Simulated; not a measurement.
# The cost of calculations on CH2GeTe

CH2GeTe (SMILES [CH]1=[Ge]=[TeH]1) has 5 atoms, and is taken here as neutral and with spin multiplicity 1. A run at the CCSD(T)/def2-TZVPP level (157 basis functions) took 61 s, on 2 threads of an Arm Neoverse V1.

Neighbour distances include: Ge–Te 2.66 Å, C–Te 2.13 Å, Ge–C 1.81 Å, Te–H 1.69 Å. Single points, computed with an electronic-structure code. Each run used 2 threads of an Arm Neoverse V1.

| Method | Basis | Energy (hartree) | Wall time | Notes |
| --- | --- | --- | --- | --- |
| r²SCAN-D4 | def2-SVP (82 functions) | −2384.05082 | 1.7 s | no search from other starts; core potential |
| HF | STO-3G (52 functions) | −8637.34366 | 0.38 s |  |

No ratio is drawn from the two times, since the runs differ in settings.

Another geometry was used too. Neighbour distances include: Ge–Te 2.78 Å, C–Te 2.13 Å, Ge–C 1.81 Å, Te–H 1.69 Å. Single point, computed with an electronic-structure code. Settings: def2-TZVPP (157 functions); core potential. CCSD(T) (14 frozen orbitals) took 61 s on 2 threads of an Arm Neoverse V1. Result: energy −2382.23002 hartree, correlation energy −0.88436 hartree.

The CCSD(T)/def2-TZVPP run was launched with `dft run input.yaml --threads 2 --pin off --max-ram 4350MiB --events-out events.jsonl --progress --plain --runs-dir runs`.

Times are wall-clock times, each measured once on a host shared with other jobs, which makes it rough. The times of the program are those of a development build of December 2026. Unless noted, its times include a search for a lower state from other starts. The results hold for the settings shown, and need not be converged.
